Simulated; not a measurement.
# How long does CCSD(T) take for C4H7NS?

C4H7NS (SMILES C=C(C)SC=N) has 13 atoms, and is taken here as neutral and with spin multiplicity 1. A run at the CCSD(T)/def2-TZVPP level (295 basis functions) took 15 min, on 4 threads of an Arm Neoverse V1.

Neighbour distances include: C–S 1.76 to 1.77 Å, C–N 1.26 Å, C–C 1.33 to 1.49 Å, N–H 1.02 Å. Single points, run with an electronic-structure code. Each run used 4 threads of an Arm Neoverse V1.

| Method | Basis | Energy (hartree) | Correlation energy (hartree) | HOMO–LUMO gap (eV) | Dipole (D) | Wall time | Notes |
| --- | --- | --- | --- | --- | --- | --- | --- |
| PBE-D4 | def2-TZVPP (295 functions) | −609.20381 | – | 4.21 | 2.52 | 3.3 s | also forces |
| r²SCAN-D4 | def2-TZVPP (295 functions) | −609.48644 | – | 4.60 | 2.62 | 6.0 s | also forces |
| B3LYP-D4 | def2-TZVPP (295 functions) | −609.67843 | – | 5.86 | 2.65 | 6.5 s | also forces |
| PBE0-D4 | def2-TZVPP (295 functions) | −609.25012 | – | 6.29 | – | 4.0 s |  |
| ωB97X-V | def2-TZVPP (295 functions) | −609.50982 | – | 10.76 | – | 10 s |  |
| B2PLYP | def2-TZVPP (295 functions) | −609.32211 | – | – | – | 8.0 s | 10 frozen orbitals |
| MP2 | def2-QZVPP (565 functions) | −608.70268 | −1.10662 | – | – | 37 s | 10 frozen orbitals |
| CCSD(T) | def2-TZVPP (295 functions) | −608.71002 | −1.13468 | – | – | 15 min | 10 frozen orbitals |

At the same numerical settings on the same kind of machine, r²SCAN-D4/def2-TZVPP took about 1.8 times as long as PBE-D4/def2-TZVPP, and B3LYP-D4/def2-TZVPP about 2.0 times. No ratio to PBE-D4/def2-TZVPP is drawn for the other higher levels, since the runs differ in settings.

The CCSD(T)/def2-TZVPP run was launched with `dft run in.yaml --threads 4 --pin off --events-out ev --progress --plain --max-ram 10444MiB`.

Times are wall-clock times, each measured once on a host shared with other jobs, which makes it rough. The times of the program are those of a development build of December 2026. Unless noted, its times include a search for a lower state from other starts. The results hold for the settings shown, and need not be converged.
